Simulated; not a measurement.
Timings for CHBrLiSi: r²SCAN, CCSD(T) and more

CHBrLiSi (SMILES [Li][CH]=[Si+]Br) has 5 atoms, and is taken here with a charge of +1 and with spin multiplicity 1. A run at the CCSD(T)/def2-TZVPP level (154 basis functions) needed 2.2 min, on 1 thread of an AMD EPYC (Zen 3). Every run below took under five minutes.

Neighbour distances: Si–Br 2.14 Å, Si–C 1.67 Å, Li–C 2.05 Å, C–H 1.10 Å. Single points, run with an electronic-structure code. Each run used 1 thread of an AMD EPYC (Zen 3).

Method   Basis                       Energy (hartree)  Correlation energy (hartree)  HOMO–LUMO gap (eV)  Wall time  Notes
PBE0     def2-TZVPD (163 functions)  −2909.11911       –                             3.73                20 s       also forces
CCSD(T)  def2-TZVPP (154 functions)  −2907.61460       −0.62732                      –                   2.2 min    15 frozen orbitals

No cost ratio is given, since the runs differ in settings.

Another geometry was used too. Neighbour distances: Si–Br 2.16 Å, Si–C 1.72 Å, Li–C 2.02 Å, C–H 1.10 Å. Single point, run with an electronic-structure code. Settings: def2-SVP (78 functions); no search from other starts. r²SCAN-D4 took 6.9 s on 1 thread of an AMD EPYC (Zen 3). Result: energy −2909.07921 hartree.

The CCSD(T)/def2-TZVPP run was launched with:
    dft run input.yaml --threads 1 --pin off --max-ram 2610MiB --events-out events.jsonl --progress --plain --runs-dir runs

Each time is the wall time of a single run on a shared host, where other jobs can slow it. The program was a development build of December 2026, and later builds may differ in speed. Unless noted, its times include a search for a lower state from other starts. Results belong to these settings; their convergence is not shown here.
